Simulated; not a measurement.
The cost of calculations on CH3B2Br

CH3B2Br has 7 atoms, and is taken here as neutral and with spin multiplicity 1. A run at the CCSD(T)/def2-TZVPP level (183 basis functions) took 74 s, on 2 threads of an Arm Neoverse V1. Every run below took under five minutes.

Neighbour distances include: C–Br 1.90 Å, B–C 1.44 to 1.60 Å, B–B 1.56 Å, C–H 1.15 Å. Single points, run with an electronic-structure code. Each run used 2 threads of an Arm Neoverse V1.

Method        Basis                       Energy (hartree)  Correlation energy (hartree)  HOMO–LUMO gap (eV)  Dipole (D)  Wall time  Notes
LDA           def2-TZVPP (183 functions)  −2659.21162       –                             4.53                –           1.3 s
BLYP-D4       def2-TZVPP (183 functions)  −2663.69509       –                             4.63                –           2.8 s
B97M-V        def2-TZVPP (183 functions)  −2663.26919       –                             5.26                –           11 s
r²SCAN-D4     def2-TZVPP (183 functions)  −2663.63232       –                             5.12                1.31        6.0 s      also forces
CAM-B3LYP-D4  def2-TZVPP (183 functions)  −2663.76709       –                             9.20                –           3.8 s
HSE06-D4      def2-TZVPP (183 functions)  −2663.28755       –                             6.00                –           3.5 s
PBE0-D4       def2-TZVPP (183 functions)  −2663.28930       –                             6.78                –           3.3 s
PBE-QIDH      def2-TZVPP (183 functions)  −2662.95565       –                             –                   –           6.0 s      12 frozen orbitals
MP2           def2-QZVPP (350 functions)  −2662.35990       −0.98835                      –                   –           20 s       12 frozen orbitals
RPA@PBE       def2-TZVPP (183 functions)  −2662.31367       −1.03833                      –                   –           5.5 s      12 frozen orbitals
CCSD(T)       def2-TZVPP (183 functions)  −2662.01988       −0.70178                      –                   –           74 s       12 frozen orbitals

At the same numerical settings on the same kind of machine, PBE-QIDH/def2-TZVPP took about 4.6 times as long as LDA/def2-TZVPP, RPA@PBE/def2-TZVPP about 4.2 times and CCSD(T)/def2-TZVPP about 57 times. No ratio to LDA/def2-TZVPP is drawn for r²SCAN-D4/def2-TZVPP or MP2/def2-QZVPP, since the runs differ in settings.

The CCSD(T)/def2-TZVPP run was launched with:
    dft run in.yaml --threads 2 --pin off --events-out ev --progress --plain --max-ram 4352MiB

Each time is the wall time of a single run on a host shared with other jobs, which makes it rough. The times of the program are those of a development build of December 2026. Unless noted, its times include a search for a lower state from other starts. Results belong to these settings; their convergence is not shown here.
